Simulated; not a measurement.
# What MP2 and CCSD(T) cost for CH6AlGaSn

CH6AlGaSn has 10 atoms, and is taken here as neutral and with spin multiplicity 1. A run at the CCSD(T)/def2-SVP level (120 basis functions) finished in 23 s, on 2 threads of an Arm Neoverse V1. Every run below took under a minute.

Neighbour distances include: Al–Sn 2.80 Å, Sn–C 2.40 Å, Ga–Al 2.73 Å, Ga–C 2.26 Å. Single points, computed with an electronic-structure code. Settings: core potential. Each run used 2 threads of an Arm Neoverse V1.
- MP2 (def2-TZVPP, 255 functions; 19 frozen orbitals): 13 s; energy −2420.68550 hartree, correlation energy −0.81643 hartree
- CCSD(T) (def2-SVP, 120 functions; 19 frozen orbitals): 23 s; energy −2420.07853 hartree, correlation energy −0.59807 hartree

No ratio is drawn from the two times, since the runs differ in settings.

The CCSD(T)/def2-SVP run was launched with `dft run input.yaml --threads 2 --pin off --max-ram 4350MiB --events-out events.jsonl --progress --plain --runs-dir runs`.

Times are wall-clock times, each measured once on a host shared with other jobs, which makes it rough. The program was a development build of December 2026, and later builds may differ in speed. Unless noted, its times include a search for a lower state from other starts. Results belong to these settings; their convergence is not shown here.
